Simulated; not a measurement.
# What PBE and HSE06 cost for Si48O95

The system is a supercell of composition Si48O95 with a charge of +1 per cell. A run at the HSE06 level (143 atoms, 1×1×1 k mesh) took 87 s, on one NVIDIA H100 GPU and 4 threads of an AMD EPYC 7R13 (Zen 3), building on an earlier run.

Cell: 143 atoms, edges of 11.362, 14.372 and 14.189 Å, angles of 90°, 90° and 108.4°, 15.37 Å³ per atom. Single points with forces, computed with an electronic-structure code. Settings: a 1×1×1 k mesh; spin-polarised; total moment held.
- PBE (plane waves to 420 eV with PAW (an earlier set); started from an earlier run): 41 s on 8 threads of an Intel Xeon at 2.5 GHz (Skylake/Cascade Lake); gap 1.27 eV, largest force 0.024 eV/Å, net moment 1.00 μB
- r²SCAN (plane waves to 500 eV with PAW (an earlier set)): 2.7 min on 8 threads of an Intel Xeon at 2.5 GHz (Skylake/Cascade Lake); gap 2.06 eV, largest force 0.506 eV/Å, net moment 1.00 μB
- HSE06 (plane waves to 420 eV with PAW (an earlier set); started from an earlier run; also populations, field gradients and analysis of states): 87 s on one NVIDIA H100 GPU and 4 threads of an AMD EPYC 7R13 (Zen 3); gap 2.67 eV, largest force 0.675 eV/Å, net moment 1.00 μB

No ratio to PBE is drawn for r²SCAN or HSE06, since the runs differ in hardware or settings. From PBE to HSE06 the gap goes from 1.27 to 2.67 eV.

The r²SCAN run was launched with `dft run input.yaml --threads 8 --pin off --max-ram 19783MiB --backend cpu --events-out ev --progress --plain --runs-dir out`.

Each time is the wall time of a single run on a shared host, where other jobs can slow it. Other jobs may have used the GPU too. The times of the program are those of a development build of December 2026. With spin, its times can include a search for a lower state. Gaps lie between the cell's highest filled and lowest empty level on the k mesh. Results belong to these settings; their convergence is not shown here.
